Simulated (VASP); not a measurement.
# What PBE and r²SCAN cost for ZnB26As27

The system is a supercell of composition ZnB26As27 with a charge of −1 per cell. A run at the r²SCAN level (54 atoms, 2×2×2 k mesh) needed 3.5 min in VASP, on one NVIDIA H100 GPU and 1 MPI rank on an AMD EPYC 7R13 (Zen 3).

Cell: 54 atoms, edges of 10.134 Å, angles of 60°, 13.63 Å³ per atom. Single points with forces and stress, run with VASP 6.6.1. Settings: a 2×2×2 k mesh; no spin polarisation.

| Method | Basis | Largest force (eV/Å) | Wall time | Hardware | Notes |
| --- | --- | --- | --- | --- | --- |
| PBE | PAW (As, B, Zn), 520 eV | 0.025 | 16 min | 1 MPI rank, AMD EPYC 7R13 (Zen 3) | also fields on a grid |
| r²SCAN | PAW (As, B, Zn), 460 eV | 0.192 | 3.5 min | 1 × NVIDIA H100 + 1 MPI rank, AMD EPYC 7R13 (Zen 3) | also field gradients |

No ratio is drawn from the two times, since the runs differ in hardware and settings. The time of r²SCAN includes a first step with PBE, which took 54 s.

Each step of the r²SCAN run was launched with `mpirun -np 1 vasp_std > vasp.out`.

Each time is the wall time of a single run on a host shared with other jobs, which makes it rough. Other jobs may have used the GPU too. The results hold for the settings shown, and need not be converged.
